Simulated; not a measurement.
# How long does CCSD(T) take for C5H5NOSi?

C5H5NOSi (SMILES N#CC1=C(O)C=C[SiH2]1) has 13 atoms, and is taken here as neutral and with spin multiplicity 1. A run at the CCSD(T)/def2-SVP level (141 basis functions) took 17 s, on 2 threads of an Intel Xeon 6975P-C (Granite Rapids). Every run below took under a minute.

Neighbour distances include: Si–C 1.87 to 1.88 Å, C–O 1.33 Å, C–N 1.16 Å, C–C 1.35 to 1.47 Å. Single points, run with an electronic-structure code. Hardware for each run: 2 threads of an Intel Xeon 6975P-C (Granite Rapids).

| Method | Basis | Energy (hartree) | Correlation energy (hartree) | Wall time | Notes |
| --- | --- | --- | --- | --- | --- |
| MP2 | def2-TZVPP (329 functions) | −611.90764 | −1.30643 | 13 s | 12 frozen orbitals |
| CCSD(T) | def2-SVP (141 functions) | −611.28336 | −1.15559 | 17 s | 12 frozen orbitals |

No ratio is drawn from the two times, since the runs differ in settings.

Another geometry was used too. Neighbour distances include: Si–C 1.89 Å, C–O 1.34 Å, C–N 1.15 Å, C–C 1.34 to 1.46 Å. Single point, computed with an electronic-structure code. Settings: def2-SVP (141 functions); no search from other starts. r²SCAN-D4 took 2.0 s on 2 threads of an Intel Xeon 6975P-C (Granite Rapids). Result: energy −612.42979 hartree, HOMO–LUMO gap 3.09 eV.

The CCSD(T)/def2-SVP run was launched with `dft run input.yaml --threads 2 --pin off --max-ram 5220MiB --events-out events.jsonl --progress --plain --runs-dir runs`.

Each time is the wall time of a single run on a host shared with other jobs, which makes it rough. The times of the program are those of a development build of December 2026. Unless noted, its times include a search for a lower state from other starts. The results hold for the settings shown, and need not be converged.
